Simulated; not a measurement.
# The cost of calculations on Si2H4SF2

Si2H4SF2 (SMILES F[SiH](F)S[SiH3]) has 9 atoms, and is taken here as neutral and with spin multiplicity 3, which need not be its ground state. A run at the CCSD(T)/cc-pVDZ level (102 basis functions) took 3.6 min, on 1 thread of an Arm Neoverse V2. Every run below took under five minutes.

Neighbour distances: Si–S 2.10 to 2.16 Å, Si–F 1.58 to 1.59 Å, Si–H 1.47 to 1.48 Å. Single points, computed with an electronic-structure code. Settings: cc-pVDZ (102 functions); unrestricted. Each one ran with 1 thread of an Arm Neoverse V2.

| Method | Energy (hartree) | Correlation energy (hartree) | Wall time | Notes |
| --- | --- | --- | --- | --- |
| PBE | −1178.53839 | – | 27 s |  |
| SVWN5 | −1174.23225 | – | 16 s |  |
| r²SCAN | −1179.04364 | – | 63 s |  |
| HF | −1176.53680 | – | 30 s |  |
| B3LYP | −1179.25310 | – | 41 s |  |
| BHLYP | −1179.12005 | – | 38 s |  |
| PBE0 | −1178.62728 | – | 45 s |  |
| B2PLYP | −1178.65258 | – | 46 s | 17 frozen orbitals |
| MP2 | −1177.22726 | −0.69046 | 20 s | 17 frozen orbitals |
| CCSD(T) | −1177.29551 | −0.75872 | 3.6 min | 17 frozen orbitals |

No ratio to PBE is drawn for the higher levels, because of different settings or searches for a lower state. MP2 gives 91 % of the correlation energy of CCSD(T).

The CCSD(T) run was launched with `dft run in.yaml --threads 1 --pin off --max-ram 2610MiB --events-out events.jsonl --progress --plain --runs-dir runs`.

Each time is the wall time of a single run on a shared host, where other jobs can slow it. The program was a development build of December 2026, and later builds may differ in speed. Unless noted, its times include a search for a lower state from other starts. The results hold for the settings shown, and need not be converged.
